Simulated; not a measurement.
# SnSi2H5Cl: results and run times by method

SnSi2H5Cl (SMILES Cl[SiH2][SiH2][SnH]) has 9 atoms, and is taken here as neutral and with spin multiplicity 1. A run at the r²SCAN-D4/def2-SVP level (105 basis functions) finished in 1.2 s, on 2 threads of an Intel Xeon 6975P-C (Granite Rapids). Every run below took under ten seconds.

Neighbour distances include: Sn–Si 2.61 Å, Si–Cl 2.02 Å, Si–Si 2.34 Å, Sn–H 1.81 Å. Single points, run with an electronic-structure code. Each run used 2 threads of an Intel Xeon 6975P-C (Granite Rapids).

| Method | Basis | Energy (hartree) | HOMO–LUMO gap (eV) | Wall time | Notes |
| --- | --- | --- | --- | --- | --- |
| r²SCAN-D4 | def2-SVP (105 functions) | −1256.17186 | 1.91 | 1.2 s | no search from other starts; core potential |
| HF | STO-3G (59 functions) | −6992.02329 | – | 0.36 s |  |

No cost ratio is given, since the runs differ in settings.

The r²SCAN-D4/def2-SVP run was launched with `dft run input.yaml --threads 2 --pin off --max-ram 4350MiB --events-out events.jsonl --progress --plain --runs-dir runs`.

Times are wall-clock times, each measured once on a host shared with other jobs, which makes it rough. The program was a development build of December 2026, and later builds may differ in speed. Unless noted, its times include a search for a lower state from other starts. Results belong to these settings; their convergence is not shown here.
